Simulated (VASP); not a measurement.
# What LDA and r²SCAN cost for Ag3Ga

The system is a crystal of composition Ag3Ga. A run at the r²SCAN level (4 atoms, 5×5×5 shifted k mesh) needed 91 s in VASP, with 1 MPI rank on an Intel Xeon Platinum 8559C (Emerald Rapids). Every run below took under five minutes.

Cell: 4 atoms, space group Pm-3m, edges of 4.081 Å, angles of 90°, 17.00 Å³ per atom. Single points, computed with VASP 6.6.1. Settings: plane waves to 520 eV with PAW (Ag, Ga_d); no spin polarisation.

| Method | k mesh | Gap (eV) | Pressure (GPa) | Wall time | Hardware | Notes |
| --- | --- | --- | --- | --- | --- | --- |
| LDA | 6×6×6 | none | −7.5 | 71 s | 1 MPI rank, AMD EPYC 7R13 (Zen 3) | also fields on a grid |
| PBEsol | 6×6×6 | none | −3.8 | 71 s | 1 MPI rank, AMD EPYC 7R13 (Zen 3) |  |
| r²SCAN | 5×5×5 shifted | none | −0.6 | 91 s | 1 MPI rank, Intel Xeon Platinum 8559C (Emerald Rapids) |  |

No ratio to LDA is drawn for r²SCAN, since the runs differ in hardware and settings. The time of r²SCAN includes a first step with PBE, which took 17 s.

Each step of the r²SCAN run was launched with `mpirun -np 1 vasp_std > vasp.out`.

Times are wall-clock times, each measured once on a host shared with other jobs, which makes it rough. Results belong to these settings; their convergence is not shown here.
